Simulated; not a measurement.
# Timings for K2NaGaP2: PBEsol and r²SCAN

The system is a crystal of composition K2NaGaP2. A run at the r²SCAN level (12 atoms, 6×6×6 k mesh) finished in 2.6 min, on 1 thread of an Arm Neoverse V1. Every run below took under five minutes.

Cell: 12 atoms, space group Ibam, edges of 8.583 Å, angles of 134.7°, 64.8° and 136.2°, 25.56 Å³ per atom. Single points with forces, stress, populations and field gradients, run with an electronic-structure code. Settings: a 6×6×6 k mesh; no spin polarisation. Each run used 1 thread of an Arm Neoverse V1.
- PBEsol (plane waves to 420 eV with PAW; also fields on a grid): 84 s; gap 1.32 eV, pressure −0.9 GPa, largest force 0.164 eV/Å
- r²SCAN (plane waves to 500 eV with PAW): 2.6 min; gap 1.83 eV, pressure −0.5 GPa, largest force 0.167 eV/Å

No cost ratio is given, since the runs differ in settings.

The r²SCAN run was launched with `dft run input.yaml --threads 1 --pin off --max-ram 3072MiB --backend cpu --events-out ev --progress --plain --runs-dir out`.

Times are wall-clock times, each measured once on a shared host, where other jobs can slow it. The program was a development build of December 2026, and later builds may differ in speed. Gaps are read on the k mesh, which can miss the band edges. Results belong to these settings; their convergence is not shown here.
